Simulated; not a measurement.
# CHCl2F2Si at 3 levels of theory: results, times and hardware

CHCl2F2Si (SMILES F[CH+][Si](F)(Cl)Cl) has 7 atoms, and is taken here with a charge of +1 and with spin multiplicity 1. A run at the CCSD(T)/def2-SVP level (101 basis functions) finished in 18 s, on 1 thread of an Arm Neoverse V2.

Neighbour distances include: Si–Cl 1.99 to 2.02 Å, Si–F 1.58 Å, Si–C 1.94 Å, C–F 1.26 Å. Single points, computed with an electronic-structure code. Each one ran with 1 thread of an Arm Neoverse V2.
- PBE0 (def2-SVPD, 152 functions; also forces): 11 s; energy −1446.86393 hartree, HOMO–LUMO gap 4.37 eV
- MP2 (def2-TZVPP, 233 functions; 18 frozen orbitals): 13 s; energy −1446.32896 hartree, correlation energy −1.10754 hartree
- CCSD(T) (def2-SVP, 101 functions; 18 frozen orbitals): 18 s; energy −1445.37663 hartree, correlation energy −0.89233 hartree

No ratio to PBE0/def2-SVPD is drawn for MP2/def2-TZVPP or CCSD(T)/def2-SVP, since the runs differ in settings.

The CCSD(T)/def2-SVP run was launched with `dft run input.yaml --threads 1 --pin off --max-ram 2610MiB --events-out events.jsonl --progress --plain --runs-dir runs`.

Times are wall-clock times, each measured once on a shared host, where other jobs can slow it. The times of the program are those of a development build of December 2026. Unless noted, its times include a search for a lower state from other starts. The results hold for the settings shown, and need not be converged.
